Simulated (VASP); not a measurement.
# Timings for Li26ZnF27: PBE and r²SCAN

The system is a supercell of composition Li26ZnF27 with a charge of +1 per cell. A run at the r²SCAN level (54 atoms, 3×3×3 k mesh) finished in 18 min in VASP, with 4 MPI ranks on an Intel Xeon Platinum 8488C (Sapphire Rapids).

Cell: 54 atoms, edges of 8.545 Å, angles of 60°, 8.17 Å³ per atom. Single points with forces and stress, run with VASP 6.6.1. Settings: a 3×3×3 k mesh; no spin polarisation.
- PBE (plane waves to 650 eV with PAW (F, Li_sv, Zn)): 25 min with 1 MPI rank on an Intel Xeon; largest force 0.075 eV/Å
- r²SCAN (plane waves to 720 eV with PAW (F, Li_sv, Zn); also field gradients): 18 min with 4 MPI ranks on an Intel Xeon Platinum 8488C (Sapphire Rapids); largest force 0.096 eV/Å

No ratio is drawn from the two times, since the runs differ in hardware and settings. The time of r²SCAN includes a first step with PBE, which took 4.6 min.

Each step of the r²SCAN run was launched with `mpirun -np 4 vasp_std > vasp.out`.

Times are wall-clock times, each measured once on a shared host, where other jobs can slow it. Results belong to these settings; their convergence is not shown here.
